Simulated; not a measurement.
# C2FO2 at 2 levels of theory: results, times and hardware

C2FO2 (SMILES O=[C+]C(=O)F) has 5 atoms, and is taken here with a charge of +1 and with spin multiplicity 3, which need not be its ground state. A run at the PBE0/def2-TZVPD level (194 basis functions) needed 6.9 s, on 1 thread of an Intel Xeon 6975P-C (Granite Rapids).

Neighbour distances: C–F 1.29 Å, C–O 1.13 to 1.18 Å, C–C 1.58 Å. Single point, computed with an electronic-structure code. Settings: def2-TZVPD (194 functions); unrestricted. PBE0 took 6.9 s on 1 thread of an Intel Xeon 6975P-C (Granite Rapids). Result: energy −325.75102 hartree.

Another geometry was used too. Neighbour distances: C–F 1.28 Å, C–O 1.10 to 1.16 Å, C–C 1.57 Å. Single point, computed with an electronic-structure code. Settings: def2-SVP (70 functions); unrestricted; no search from other starts. r²SCAN-D4 took 2.1 s on 1 thread of an Intel Xeon 6975P-C (Granite Rapids). Result: energy −325.53990 hartree.

The PBE0/def2-TZVPD run was launched with `dft run input.yaml --threads 1 --pin off --max-ram 2610MiB --events-out events.jsonl --progress --plain --runs-dir runs`.

Each time is the wall time of a single run on a shared host, where other jobs can slow it. The program was a development build of December 2026, and later builds may differ in speed. Unless noted, its times include a search for a lower state from other starts. The results hold for the settings shown, and need not be converged.
